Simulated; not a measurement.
# C2H3AlCl2O2: results and run times by method

C2H3AlCl2O2 has 10 atoms, and is taken here as neutral and with spin multiplicity 1. A run at the CCSD(T)/def2-TZVPP level (292 basis functions) took 4.7 min, on 8 threads of an Arm Neoverse V1. Every run below took under five minutes.

Neighbour distances include: Al–Cl 2.09 Å, Al–O 1.87 Å, Al–C 2.04 to 2.32 Å, C–O 1.16 to 1.23 Å. The geometry comes from a search for a transition state. Single points, run with an electronic-structure code. Hardware for each run: 8 threads of an Arm Neoverse V1.

| Method | Basis | Energy (hartree) | Correlation energy (hartree) | HOMO–LUMO gap (eV) | Wall time | Notes |
| --- | --- | --- | --- | --- | --- | --- |
| BLYP-D4 | def2-TZVPP (292 functions) | −1391.57023 | – | – | 2.0 s |  |
| PBE-D4 | def2-TZVPP (292 functions) | −1390.84811 | – | – | 2.1 s |  |
| B97M-V | def2-TZVPP (292 functions) | −1391.26732 | – | – | 8.0 s |  |
| r²SCAN-D4 | def2-TZVPP (292 functions) | −1391.41074 | – | – | 4.3 s |  |
| HF | STO-3G (50 functions) | −1372.57871 | – | – | 0.15 s |  |
| B3LYP-D4 | def2-TZVPP (292 functions) | −1391.66637 | – | – | 3.0 s |  |
| PBE0-D4 | def2-TZVPP (292 functions) | −1390.94106 | – | 7.40 | 3.5 s |  |
| ωB97M-V | def2-TZVPP (292 functions) | −1391.47360 | – | – | 8.5 s |  |
| B2PLYP | def2-TZVPP (292 functions) | −1391.06446 | – | – | 6.0 s | 19 frozen orbitals |
| MP2 | def2-QZVPP (528 functions) | −1389.81533 | −1.35162 | – | 22 s | 19 frozen orbitals |
| RPA@PBE | def2-TZVPP (292 functions) | −1390.29859 | −1.96400 | – | 5.5 s | 19 frozen orbitals |
| CCSD(T) | def2-TZVPP (292 functions) | −1389.76354 | −1.34259 | – | 4.7 min | 19 frozen orbitals |

With matching settings and hardware, B2PLYP/def2-TZVPP took about 2.9 times as long as PBE-D4/def2-TZVPP, RPA@PBE/def2-TZVPP about 2.7 times and CCSD(T)/def2-TZVPP about 140 times. No ratio to PBE-D4/def2-TZVPP is drawn for MP2/def2-QZVPP, since the runs differ in settings.

The CCSD(T)/def2-TZVPP run was launched with `dft run in.yaml --threads 8 --pin off --events-out ev --progress --plain --max-ram 19148MiB`.

Each time is the wall time of a single run on a shared host, where other jobs can slow it. The times of the program are those of a development build of December 2026. Unless noted, its times include a search for a lower state from other starts. The results hold for the settings shown, and need not be converged.
